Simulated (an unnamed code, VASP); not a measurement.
# KIr: results and run times by method

The system is a crystal of composition KIr. A run at the r²SCAN level (2 atoms, 9×9×9 k mesh) needed 2.3 min in VASP, with 1 MPI rank on an AMD EPYC (Zen 3).

Starting cell: 2 atoms, space group Pm-3m, edges of 4.346 Å, angles of 90°, 41.04 Å³ per atom. Relaxation of cell and atoms, run with the unnamed code. Settings: plane waves to 420 eV with PAW; a 10×10×10 k mesh; no spin polarisation; LDA. Result: relaxed volume 20.46 Å³/atom, no gap.

Another cell: 2 atoms, space group Pm-3m, edges of 3.627 Å, angles of 90°, 23.86 Å³ per atom. Single point, run with VASP 6.6.1. Settings: plane waves to 550 eV with PAW (Ir, K_sv); a 9×9×9 k mesh; no spin polarisation. r²SCAN took 2.3 min with 1 MPI rank on an AMD EPYC (Zen 3). Result: no gap, pressure −0.7 GPa.

The time of r²SCAN includes a first step with PBE, which took 27 s.

Each step of the r²SCAN run was launched with `mpirun -np 1 vasp_std > vasp.out`.

Each time is the wall time of a single run on a shared host, where other jobs can slow it. The results hold for the settings shown, and need not be converged.
